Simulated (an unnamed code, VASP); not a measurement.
# What PBE0 cost for Ge11Te12

The system is a supercell of composition Ge11Te12 with a charge of −1 per cell. A run at the PBE0 level (23 atoms, 1×1×1 k mesh) needed 40 min in VASP, with 1 MPI rank on an AMD EPYC 7R13 (Zen 3).

Cell: 23 atoms, edges of 8.454, 8.454 and 10.941 Å, angles of 90°, 90° and 120°, 29.44 Å³ per atom. Single points with forces, run with the unnamed code. Settings: spin-polarised; total moment held. Each run used one NVIDIA H100 GPU and 2 threads of an AMD EPYC 7R13 (Zen 3).
- PBE (plane waves to 420 eV with PAW (an earlier set); 2×2×2 shifted mesh): no gap, largest force 0.260 eV/Å, net moment 1.00 μB
- r²SCAN (plane waves to 500 eV with PAW (an earlier set); 1×1×1 shifted mesh): gap 0.17 eV, largest force 0.221 eV/Å, net moment 1.00 μB

Cell: 23 atoms, edges of 8.454, 8.454 and 10.941 Å, angles of 90°, 90° and 120°, 29.44 Å³ per atom. Its atoms' positions may differ from those above. Single points with forces, stress, populations and fields on a grid, computed with VASP 6.6.1. Settings: plane waves to 410 eV with PAW (Ge_d, Te); a 1×1×1 k mesh; spin-polarised; total moment held.
- PBE0 (PRECFOCK = Fast): 40 min with 1 MPI rank on an AMD EPYC 7R13 (Zen 3); largest force 0.222 eV/Å, net moment 1.00 μB
- PBE0 (PRECFOCK = Fast): 3.8 min on one NVIDIA H100 GPU and 1 MPI rank on an AMD EPYC 7R13 (Zen 3); largest force 0.222 eV/Å, net moment 1.00 μB

No ratio is drawn from the two times, since the runs differ in hardware. The times of PBE0 (CPU) and PBE0 (GPU) include a first step with PBE, which took 3.5 min and 68 s. A busy host probably lengthened the runs of PBE0 (CPU) and PBE0 (GPU).

Each step of the PBE0 (CPU) run was launched with `mpirun -np 1 vasp_gam > vasp.out`.

Each time is the wall time of a single run on a host shared with other jobs, which makes it rough. Other jobs may have used the GPU too. Gaps lie between the cell's highest filled and lowest empty level on the k mesh. The 1×1×1 mesh is coarse, and a denser one would cost more. The results hold for the settings shown, and need not be converged.
